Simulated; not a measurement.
# How long does PBE0 take for Ga5H4?

Ga5H4 has 9 atoms, and is taken here with a charge of +1 and with spin multiplicity 1. A run at the PBE0-D4/def2-TZVP level (264 basis functions) needed 11 s, on 4 threads of an Arm Neoverse V2.

Neighbour distances: Ga–Ga 2.44 to 3.01 Å, Ga–H 1.57 to 1.86 Å. Single points, computed with an electronic-structure code. Settings: def2-TZVP (264 functions); no search from other starts. Each one ran with 4 threads of an Arm Neoverse V2.

| Method | Energy (hartree) | HOMO–LUMO gap (eV) | Wall time | Notes |
| --- | --- | --- | --- | --- |
| PBE-D4 | −9625.00183 | 0.94 | 4.1 s | started from an earlier run |
| PBE0-D4 | −9625.18027 | 2.30 | 11 s |  |
| r²SCANh-D4 | −9626.32540 | 1.65 | 15 s | started from an earlier run |

No ratio to PBE-D4 is drawn for PBE0-D4 or r²SCANh-D4, because of different settings or a start from an earlier run.

The starting geometry is the same as above. Geometry optimisation, computed with an electronic-structure code. Settings: def2-SVP (180 functions); no search from other starts. r²SCAN-D4 took 68 s on 4 threads of an Arm Neoverse V2. Result: energy −9625.17666 hartree, HOMO–LUMO gap 1.98 eV.

The PBE0-D4/def2-TZVP run was launched with `dft run in.yaml --threads 4 --pin off --events-out ev --progress --plain --max-ram 4787MiB`.

Times are wall-clock times, each measured once on a shared host, where other jobs can slow it. The times of the program are those of a development build of December 2026. Results belong to these settings; their convergence is not shown here.
